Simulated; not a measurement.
# What PBE and CCSDT(Q) cost for WH2

WH2 has 3 atoms, and is taken here as neutral and with spin multiplicity 1. A run at the CCSDT(Q)/def2-TZVPP level (84 basis functions) took 3.4 min, on 1 thread of an Arm Neoverse N1. Every run below took under ten minutes.

Neighbour distances: W–H 1.69 Å. Single points, computed with an electronic-structure code. Settings: core potential.

| Method | Basis | Energy (hartree) | Correlation energy (hartree) | Dipole (D) | Wall time | Hardware | Notes |
| --- | --- | --- | --- | --- | --- | --- | --- |
| PBE | def2-TZVPP (84 functions) | −68.14380 | – | – | 50 s | 1 thread, Arm Neoverse N1 | unrestricted |
| B97M-V | def2-TZVPP (84 functions) | −68.10191 | – | – | 4.9 min | 1 thread, Arm Neoverse N1 | unrestricted |
| r²SCAN | def2-TZVPP (84 functions) | −68.15248 | – | 1.78 | 2.0 min | 1 thread, Arm Neoverse N1 | unrestricted; also forces |
| HF | def2-TZVPP (84 functions) | −67.42537 | – | – | 12 s | 1 thread, Arm Neoverse N1 | unrestricted |
| B3LYP | def2-TZVPP (84 functions) | −68.14506 | – | – | 67 s | 1 thread, Arm Neoverse N1 | unrestricted |
| PBE0 | def2-TZVPP (84 functions) | −68.09937 | – | 1.91 | 46 s | 1 thread, Arm Neoverse N1 | unrestricted; also forces |
| ωB97M-V | def2-TZVPP (84 functions) | −68.00288 | – | 1.98 | 2.8 min | 1 thread, Arm Neoverse N1 | unrestricted; also forces |
| B2PLYP | def2-TZVPP (84 functions) | −67.90895 | – | – | 41 s | 1 thread, Arm Neoverse N1 | 4 frozen orbitals; unrestricted |
| MP2 | def2-mTZVP (42 functions) | −67.58053 | −0.19176 | – | 7.0 s | 1 thread, Arm Neoverse N1 | no frozen orbitals; unrestricted |
| RPA@PBE | def2-TZVPP (84 functions) | −67.72326 | −0.32440 | – | 46 s | 1 thread, Arm Neoverse N1 | 4 frozen orbitals; unrestricted |
| CCSD(T) | def2-TZVPP (84 functions) | −67.57957 | −0.20993 | – | 48 s | 1 thread, Arm Neoverse N1 | 4 frozen orbitals; also forces |
| CCSD(T) | def2-QZVPP (141 functions) | −67.59103 | −0.21918 | – | 15 s | 1 × NVIDIA H100 + 2 threads, AMD EPYC 7R13 (Zen 3) | 4 frozen orbitals |
| CCSDT(Q) | def2-TZVPP (84 functions) | −67.58812 | −0.21848 | – | 3.4 min | 1 thread, Arm Neoverse N1 | 4 frozen orbitals |

No ratio to PBE/def2-TZVPP is drawn for the higher levels, because of different hardware or settings or searches for a lower state. ⟨S²⟩ of the unrestricted determinant reaches 1.96, against 0.00 for a pure spin state. CCSDT(Q)/def2-TZVPP lies 8.55 millihartree below CCSD(T)/def2-TZVPP.

The CCSDT(Q)/def2-TZVPP run was launched with `dft run in.yaml --threads 1 --pin off --events-out ev --progress --plain --max-ram 2393MiB`.

Each time is the wall time of a single run on a shared host, where other jobs can slow it. Other jobs may have used the GPU too. The times of the program are those of a development build of December 2026. Unless noted, its times include a search for a lower state from other starts. The results hold for the settings shown, and need not be converged.
